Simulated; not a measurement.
What PBE and r²SCAN cost for GaP

The system is a crystal of composition GaP. A relaxation of the atoms and part of the cell at the r²SCAN level (2 atoms, 7×5×14 k mesh) finished in 31 s, on 2 threads of an Arm Neoverse V1. Every run below took under a minute.

Starting cell: 2 atoms, space group R3m, edges of 3.940 Å, angles of 56.8°, 20.03 Å³ per atom. Relaxation of cell and atoms, computed with an electronic-structure code. Settings: plane waves to 420 eV with PAW; a 6×6×6 k mesh; no spin polarisation. PBE took 15 s on 1 thread of an Arm Neoverse V1. Result: relaxed volume 17.10 Å³/atom, no gap.

Starting cell: 2 atoms, edges of 3.850, 5.444 and 3.852 Å, angles of 45°, 60° and 90°, 20.22 Å³ per atom. Relaxation of the atoms and part of the cell, computed with an electronic-structure code. Settings: plane waves to 500 eV with PAW; a 7×5×14 k mesh; no spin polarisation. r²SCAN took 31 s on 2 threads of an Arm Neoverse V1. Result: relaxed volume 20.21 Å³/atom, gap 1.84 eV.

The r²SCAN run was launched with:
    dft run input.yaml --threads 2 --pin off --max-ram 5120MiB --backend cpu --events-out ev --progress --plain --runs-dir out

Times are wall-clock times, each measured once on a shared host, where other jobs can slow it. The program was a development build of December 2026, and later builds may differ in speed. Gaps are read on the k mesh, which can miss the band edges. The results hold for the settings shown, and need not be converged.
